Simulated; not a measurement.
# AlNSO at 2 levels of theory: results, times and hardware

AlNSO has 4 atoms, and is taken here as neutral and with spin multiplicity 3, which need not be its ground state. A run at the r²SCAN-D4/def2-SVP level (64 basis functions) finished in 3.6 s, on 1 thread of an Arm Neoverse V2.

Neighbour distances: N–S 1.58 Å, Al–O 1.70 Å, Al–N 1.85 Å, N–O 1.46 Å. Single points, run with an electronic-structure code. Settings: unrestricted. Each run used 1 thread of an Arm Neoverse V2.

| Method | Basis | Energy (hartree) | Wall time | Notes |
| --- | --- | --- | --- | --- |
| r²SCAN-D4 | def2-SVP (64 functions) | −770.07795 | 3.6 s | no search from other starts |
| HF | STO-3G (28 functions) | −759.69443 | 0.63 s |  |

No cost ratio is given, since the runs differ in settings.

The r²SCAN-D4/def2-SVP run was launched with `dft run input.yaml --threads 1 --pin off --max-ram 2610MiB --events-out events.jsonl --progress --plain --runs-dir runs`.

Times are wall-clock times, each measured once on a host shared with other jobs, which makes it rough. The program was a development build of December 2026, and later builds may differ in speed. Unless noted, its times include a search for a lower state from other starts. Results belong to these settings; their convergence is not shown here.
